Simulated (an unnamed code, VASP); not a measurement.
# ZnS: results and run times by method

The system is a crystal of composition ZnS. A relaxation of cell and atoms at the B3LYP level (2 atoms, 5×5×5 k mesh) finished in 20 min in VASP, with 1 MPI rank on an Intel Xeon Platinum 8259CL (Cascade Lake).

Starting cell: 2 atoms, space group F-43m, edges of 3.821 Å, angles of 60°, 19.73 Å³ per atom. Relaxations of cell and atoms, computed with VASP 6.6.1. Settings: plane waves to 600 eV with PAW (S, Zn); no spin polarisation.

| Method | k mesh | Relaxed volume (Å³/atom) | Gap (eV) | Wall time | Hardware | Notes |
| --- | --- | --- | --- | --- | --- | --- |
| PBEsol-D4 | 9×9×9 | 18.93 | 2.16 | 64 s | 1 MPI rank, Intel Xeon Platinum 8259CL (Cascade Lake) |  |
| RPBE-D3(BJ) | 9×9×9 | 18.15 | 2.65 | 44 s | 1 MPI rank, Intel Xeon Platinum 8259CL (Cascade Lake) |  |
| r²SCAN-D4 | 9×9×9 | 19.33 | 2.77 | 4.4 min | 1 MPI rank, Intel Xeon Platinum 8259CL (Cascade Lake) |  |
| HF | 5×5×5 | 21.72 | 9.61 | 15 min | 1 MPI rank, Intel Xeon 6975P-C (Granite Rapids) | PRECFOCK = Fast |
| B3LYP | 5×5×5 | 20.78 | 3.37 | 20 min | 1 MPI rank, Intel Xeon Platinum 8259CL (Cascade Lake) | PRECFOCK = Fast |
| HSE06 | 5×5×5 | 19.98 | 3.27 | 27 min | 1 MPI rank, AMD EPYC 9R45 (Zen 5) |  |
| PBE0 | 5×5×5 | 19.91 | 3.99 | 22 min | 1 MPI rank, Intel Xeon 6975P-C (Granite Rapids) |  |

No ratio to PBEsol-D4 is drawn for the higher levels, because of different hardware or settings or possibly different numbers of steps. The cell relaxes to 19.33 Å³ per atom with r²SCAN-D4, against 18.93 with PBEsol-D4. The times of r²SCAN-D4, HF, B3LYP, HSE06 and PBE0 include a first step with PBE, which took 31 s, 4.2 s, 5.7 s, 4.8 s and 4.3 s. A busy host probably lengthened the run of PBE0.

Another cell: 2 atoms, space group F-43m, edges of 3.810 Å, angles of 60°, 19.55 Å³ per atom. Single points with forces and stress, run with the unnamed code. Settings: a 6×6×6 k mesh; no spin polarisation.

| Method | Basis | Gap (eV) | Pressure (GPa) | Hardware | Notes |
| --- | --- | --- | --- | --- | --- |
| PBE | PAW, 420 eV | 2.15 | 2.3 | 4 threads, Arm Neoverse N1 |  |
| r²SCAN | PAW, 500 eV | 2.70 | 0.1 | 2 threads, Intel Xeon 6975P-C (Granite Rapids) |  |
| HF | PAW, 420 eV | 10.28 | 9.4 | 4 threads, Arm Neoverse V1 | also bands on a path and fields on a grid |
| HSE06 | PAW, 420 eV | 3.38 | 1.6 | 4 threads, Arm Neoverse V1 | also bands on a path and fields on a grid |
| HSE06 | PAW, 420 eV | 3.38 | 1.6 | 1 × NVIDIA H100 + 2 threads, AMD EPYC 7R13 (Zen 3) | also bands on a path |

The gap is 1.23 eV wider with HSE06 (CPU) than with PBE.

Each step of the B3LYP run was launched with `mpirun -np 1 vasp_std > vasp.out`.

Each time is the wall time of a single run on a shared host, where other jobs can slow it. The unnamed code was a development build of December 2026. Gaps are read on the k mesh, which can miss the band edges. Results belong to these settings; their convergence is not shown here.
